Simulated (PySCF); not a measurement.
What B97-2 and PBE0 cost for C5H5Cl

C5H5Cl (SMILES CC1=CC1=CCl) has 11 atoms, and is taken here as neutral and with spin multiplicity 1. A TDDFT calculation at the PBE0/def2-SVPD level (167 basis functions) took 92 s in PySCF, on 1 thread of an Intel Xeon at 2.5 GHz. Every run below took under five minutes.

Neighbour distances: C–Cl 1.75 Å, C–C 1.31 to 1.46 Å, C–H 1.06 to 1.09 Å. TDDFT calculations with polarisability and fields on a grid, run with PySCF 2.14.0 (with in-house routines). Settings: def2-SVPD (167 functions); density fitting.

Method  Lowest singlet excitation (eV)  HOMO–LUMO gap (eV)  Wall time  Hardware                         Notes
B97-2   4.22                            5.09                16 s       1 thread, Arm Neoverse V2        6 singlets and 5 triplets
PBE0    4.30                            5.38                92 s       1 thread, Intel Xeon at 2.5 GHz  6 singlets and 2 triplets

No ratio is drawn from the two times, since the runs differ in hardware and settings. A busy host probably lengthened the run of PBE0.

Each time is the wall time of a single run on a shared host, where other jobs can slow it. Results belong to these settings; their convergence is not shown here.
